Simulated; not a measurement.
Timings for C2H8O3Si: HF and r²SCAN

C2H8O3Si (SMILES CO[SiH2]OCO) has 14 atoms, and is taken here as neutral and with spin multiplicity 1. A run at the r²SCAN-D4/def2-SVP level (128 basis functions) finished in 1.9 s, on 2 threads of an Arm Neoverse V2. Every run below took under ten seconds.

Neighbour distances include: Si–O 1.61 to 1.63 Å, C–O 1.38 to 1.40 Å, Si–H 1.45 to 1.47 Å, O–H 0.97 Å. Single points, run with an electronic-structure code. Hardware for each run: 2 threads of an Arm Neoverse V2.

Method     Basis                     Energy (hartree)  Wall time  Notes
r²SCAN-D4  def2-SVP (128 functions)  −595.72247        1.9 s      no search from other starts
HF         STO-3G (42 functions)     −586.61556        0.18 s

No cost ratio is given, since the runs differ in settings.

The r²SCAN-D4/def2-SVP run was launched with:
    dft run input.yaml --threads 2 --pin off --max-ram 4350MiB --events-out events.jsonl --progress --plain --runs-dir runs

Times are wall-clock times, each measured once on a host shared with other jobs, which makes it rough. The program was a development build of December 2026, and later builds may differ in speed. Unless noted, its times include a search for a lower state from other starts. The results hold for the settings shown, and need not be converged.
